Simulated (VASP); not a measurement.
# URh3 at 2 levels of theory: results, times and hardware

The system is a crystal of composition URh3. A run at the r²SCAN level (4 atoms, 10×10×10 k mesh) needed 7.3 min in VASP, with 4 MPI ranks on an Intel Xeon 6975P-C (Granite Rapids).

Cell: 4 atoms, space group Pm-3m, edges of 4.014 Å, angles of 90°, 16.17 Å³ per atom. Single points, run with VASP 6.6.1. Settings: a 10×10×10 k mesh.
- PBE (plane waves to 500 eV with PAW (Rh_pv, U); no spin polarisation; also fields on a grid): 2.0 min with 1 MPI rank on an Intel Xeon Platinum 8559C (Emerald Rapids); no gap, pressure −0.1 GPa
- r²SCAN (plane waves to 800 eV with PAW (Rh_pv, U); spin-polarised; also populations): 7.3 min with 4 MPI ranks on an Intel Xeon 6975P-C (Granite Rapids); no gap, pressure −4.2 GPa

No cost ratio is given, since the runs differ in hardware and settings. The time of r²SCAN includes a first step with PBE, which took 2.2 min.

Each step of the r²SCAN run was launched with `mpirun -np 4 vasp_std > vasp.out`.

Each time is the wall time of a single run on a shared host, where other jobs can slow it. Some runs may not have reached the lowest state. Results belong to these settings; their convergence is not shown here.
